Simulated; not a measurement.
# Timings for CH4F2N2Si: LDA, CCSD(T) and more

CH4F2N2Si (SMILES N[SiH](F)N=CF) has 10 atoms, and is taken here as neutral and with spin multiplicity 1. A run at the CCSD(T)/def2-TZVPP level (253 basis functions) needed 51 s, on 4 threads of an Intel Xeon 6975P-C (Granite Rapids). Every run below took under a minute.

Neighbour distances include: Si–F 1.61 Å, Si–N 1.69 to 1.72 Å, C–F 1.33 Å, C–N 1.24 Å. Single points, computed with an electronic-structure code. Hardware for each run: 4 threads of an Intel Xeon 6975P-C (Granite Rapids).

| Method | Basis | Energy (hartree) | Correlation energy (hartree) | HOMO–LUMO gap (eV) | Dipole (D) | Wall time | Notes |
| --- | --- | --- | --- | --- | --- | --- | --- |
| LDA | def2-TZVPP (253 functions) | −635.80405 | – | 4.53 | – | 0.75 s |  |
| BLYP-D4 | def2-TZVPP (253 functions) | −639.43321 | – | 4.62 | – | 1.1 s |  |
| B97M-V | def2-TZVPP (253 functions) | −639.31476 | – | 5.36 | – | 3.3 s |  |
| r²SCAN-D4 | def2-TZVPP (253 functions) | −639.29211 | – | 5.16 | 1.65 | 2.1 s | also forces |
| HSE06-D4 | def2-TZVPP (253 functions) | −638.97558 | – | 6.40 | – | 1.7 s |  |
| LC-ωPBE | def2-TZVPP (253 functions) | −639.18218 | – | 12.50 | – | 1.4 s |  |
| PBE0-D4 | def2-TZVPP (253 functions) | −638.99800 | – | 7.20 | – | 1.5 s |  |
| B2PLYP | def2-TZVPP (253 functions) | −639.14093 | – | – | – | 2.9 s | 10 frozen orbitals |
| MP2 | def2-QZVPP (475 functions) | −638.49945 | −1.27471 | – | – | 12 s | 10 frozen orbitals |
| RPA@PBE | def2-TZVPP (253 functions) | −638.95007 | −1.82716 | – | – | 3.0 s | 10 frozen orbitals |
| CCSD(T) | def2-TZVPP (253 functions) | −638.44186 | −1.24294 | – | – | 51 s | 10 frozen orbitals |

At the same numerical settings on the same kind of machine, B2PLYP/def2-TZVPP took about 2.7 times as long as BLYP-D4/def2-TZVPP, RPA@PBE/def2-TZVPP about 2.8 times and CCSD(T)/def2-TZVPP about 49 times. No ratio to BLYP-D4/def2-TZVPP is drawn for r²SCAN-D4/def2-TZVPP or MP2/def2-QZVPP, since the runs differ in settings.

The CCSD(T)/def2-TZVPP run was launched with `dft run in.yaml --threads 4 --pin off --events-out ev --progress --plain --max-ram 10444MiB`.

Times are wall-clock times, each measured once on a shared host, where other jobs can slow it. The times of the program are those of a development build of December 2026. Unless noted, its times include a search for a lower state from other starts. Results belong to these settings; their convergence is not shown here.
